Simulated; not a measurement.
# The cost of calculations on CH5ClO2Si

CH5ClO2Si (SMILES OC(O)[SiH2]Cl) has 10 atoms, and is taken here as neutral and with spin multiplicity 1. A run at the CCSD(T)/def2-TZVPP level (247 basis functions) took 2.3 min, on 4 threads of an Arm Neoverse V2. Every run below took under five minutes.

Neighbour distances include: Si–Cl 2.05 Å, Si–C 1.91 Å, C–O 1.40 to 1.41 Å, Si–H 1.48 Å. Single points, run with an electronic-structure code. Each one ran with 4 threads of an Arm Neoverse V2.

| Method | Basis | Energy (hartree) | Correlation energy (hartree) | HOMO–LUMO gap (eV) | Dipole (D) | Wall time | Notes |
| --- | --- | --- | --- | --- | --- | --- | --- |
| LDA | def2-TZVPP (247 functions) | −937.30356 | – | 5.62 | – | 1.2 s |  |
| revPBE-D4 | def2-TZVPP (247 functions) | −941.21619 | – | 5.80 | – | 1.8 s |  |
| B97M-V | def2-TZVPP (247 functions) | −941.15833 | – | 6.44 | – | 8.5 s |  |
| r²SCAN-D4 | def2-TZVPP (247 functions) | −941.24869 | – | 6.48 | 1.67 | 4.6 s | also forces |
| HSE06-D4 | def2-TZVPP (247 functions) | −940.90330 | – | 7.34 | – | 3.2 s |  |
| PBE0-D4 | def2-TZVPP (247 functions) | −940.92699 | – | 8.12 | – | 3.0 s |  |
| ωB97X-V | def2-TZVPP (247 functions) | −941.22618 | – | 12.60 | – | 7.5 s |  |
| B2PLYP | def2-TZVPP (247 functions) | −941.01661 | – | – | – | 4.9 s | 13 frozen orbitals |
| MP2 | def2-QZVPP (461 functions) | −940.15549 | −1.04057 | – | – | 19 s | 13 frozen orbitals |
| RPA@PBE | def2-TZVPP (247 functions) | −940.56951 | −1.54982 | – | – | 4.9 s | 13 frozen orbitals |
| CCSD(T) | def2-TZVPP (247 functions) | −940.12580 | −1.04165 | – | – | 2.3 min | 13 frozen orbitals |

With matching settings and hardware, B2PLYP/def2-TZVPP took about 4.1 times as long as LDA/def2-TZVPP, RPA@PBE/def2-TZVPP about 4.1 times and CCSD(T)/def2-TZVPP about 120 times. No ratio to LDA/def2-TZVPP is drawn for r²SCAN-D4/def2-TZVPP or MP2/def2-QZVPP, since the runs differ in settings.

The CCSD(T)/def2-TZVPP run was launched with `dft run in.yaml --threads 4 --pin off --events-out ev --progress --plain --max-ram 10444MiB`.

Each time is the wall time of a single run on a host shared with other jobs, which makes it rough. The program was a development build of December 2026, and later builds may differ in speed. Unless noted, its times include a search for a lower state from other starts. The results hold for the settings shown, and need not be converged.
